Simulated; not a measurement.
# What r²SCAN and CCSD(T) cost for InNHOClF

InNHOClF has 6 atoms, and is taken here as neutral and with spin multiplicity 2. A run at the CCSD(T)/def2-SVP level (91 basis functions) took 35 s, on 2 threads of an Intel Xeon 6975P-C (Granite Rapids). Every run below took under a minute.

Neighbour distances include: In–Cl 2.41 Å, In–F 2.04 Å, In–O 2.55 Å, N–O 1.21 Å. Single points, run with an electronic-structure code. Settings: unrestricted; core potential. Hardware for each run: 2 threads of an Intel Xeon 6975P-C (Granite Rapids).
- MP2 (def2-TZVPP, 199 functions; 12 frozen orbitals): 47 s; energy −879.26330 hartree, correlation energy −1.11928 hartree
- CCSD(T) (def2-SVP, 91 functions; 12 frozen orbitals): 35 s; energy −878.47301 hartree, correlation energy −0.77940 hartree

No ratio is drawn from the two times, since the runs differ in settings. ⟨S²⟩ of the unrestricted determinant reaches 1.16, against 0.75 for a pure spin state.

Another geometry was used too. Neighbour distances include: In–Cl 2.39 Å, In–F 2.08 Å, In–O 2.39 Å, N–O 1.23 Å. Single point, run with an electronic-structure code. Settings: def2-SVP (91 functions); unrestricted; no search from other starts; core potential. r²SCAN-D4 took 2.4 s on 2 threads of an Intel Xeon 6975P-C (Granite Rapids). Result: energy −880.32868 hartree.

The CCSD(T)/def2-SVP run was launched with `dft run input.yaml --threads 2 --pin off --max-ram 4350MiB --events-out events.jsonl --progress --plain --runs-dir runs`.

Each time is the wall time of a single run on a shared host, where other jobs can slow it. The program was a development build of December 2026, and later builds may differ in speed. Unless noted, its times include a search for a lower state from other starts. Results belong to these settings; their convergence is not shown here.
